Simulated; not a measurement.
# C5H7BF2O at 2 levels of theory: results, times and hardware

C5H7BF2O (SMILES CC(=O)C(C)=CB(F)F) has 16 atoms, and is taken here as neutral and with spin multiplicity 1. A run at the r²SCAN-D4/def2-SVP level (161 basis functions) needed 2.6 s, on 4 threads of an Arm Neoverse V1. Every run below took under ten seconds.

Neighbour distances include: C–O 1.21 Å, B–F 1.32 Å, C–C 1.35 to 1.51 Å, B–C 1.55 Å. Single points, run with an electronic-structure code. Each one ran with 4 threads of an Arm Neoverse V1.
- r²SCAN-D4 (def2-SVP, 161 functions; no search from other starts): 2.6 s; energy −493.99632 hartree
- HF (STO-3G, 52 functions): 0.24 s; energy −485.48198 hartree

No cost ratio is given, since the runs differ in settings.

The r²SCAN-D4/def2-SVP run was launched with `dft run input.yaml --threads 4 --pin off --max-ram 7830MiB --events-out events.jsonl --progress --plain --runs-dir runs`.

Times are wall-clock times, each measured once on a host shared with other jobs, which makes it rough. The program was a development build of December 2026, and later builds may differ in speed. Unless noted, its times include a search for a lower state from other starts. Results belong to these settings; their convergence is not shown here.
